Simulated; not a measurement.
CH6In: results and run times by method

CH6In has 8 atoms, and is taken here with a charge of −1 and with spin multiplicity 3, which need not be its ground state. A run at the PBE0-D4/def2-TZVPD level (147 basis functions) needed 8.5 s, on 2 threads of an Arm Neoverse V2.

Neighbour distances: In–C 2.25 Å, In–H 1.80 Å, C–H 1.10 Å. Single points, computed with an electronic-structure code. Settings: def2-TZVPD (147 functions); unrestricted; no search from other starts; core potential. Each run used 2 threads of an Arm Neoverse V2.

Method     Energy (hartree)  Wall time  Notes
PBE-D4     −231.63997        15 s       started from an earlier run
r²SCAN-D4  −231.74447        14 s       started from an earlier run
PBE0-D4    −231.64523        8.5 s

No ratio to PBE-D4 is drawn for r²SCAN-D4 or PBE0-D4, because of different settings or a start from an earlier run. The highest filled level lies above zero in at least one run, where the extra charge is then held only by the finite basis.

The PBE0-D4 run was launched with:
    dft run in.yaml --threads 2 --pin off --events-out ev --progress --plain --max-ram 4352MiB

Times are wall-clock times, each measured once on a host shared with other jobs, which makes it rough. The times of the program are those of a development build of December 2026. The results hold for the settings shown, and need not be converged.
